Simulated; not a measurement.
# Timings for C5H7FN2S: HF and r²SCAN

C5H7FN2S (SMILES CNc1cnsc1CF) has 16 atoms, and is taken here as neutral and with spin multiplicity 1. A run at the r²SCAN-D4/def2-SVP level (165 basis functions) took 3.3 s, on 4 threads of an Arm Neoverse V1. Every run below took under ten seconds.

Neighbour distances include: N–S 1.62 Å, C–S 1.73 Å, C–F 1.38 Å, C–N 1.30 to 1.44 Å. Single points, computed with an electronic-structure code. Each run used 4 threads of an Arm Neoverse V1.
- r²SCAN-D4 (def2-SVP, 165 functions; no search from other starts): 3.3 s; energy −801.58723 hartree
- HF (STO-3G, 56 functions): 0.30 s; energy −789.75269 hartree

No ratio is drawn from the two times, since the runs differ in settings.

The r²SCAN-D4/def2-SVP run was launched with `dft run input.yaml --threads 4 --pin off --max-ram 7830MiB --events-out events.jsonl --progress --plain --runs-dir runs`.

Times are wall-clock times, each measured once on a shared host, where other jobs can slow it. The program was a development build of December 2026, and later builds may differ in speed. Unless noted, its times include a search for a lower state from other starts. The results hold for the settings shown, and need not be converged.
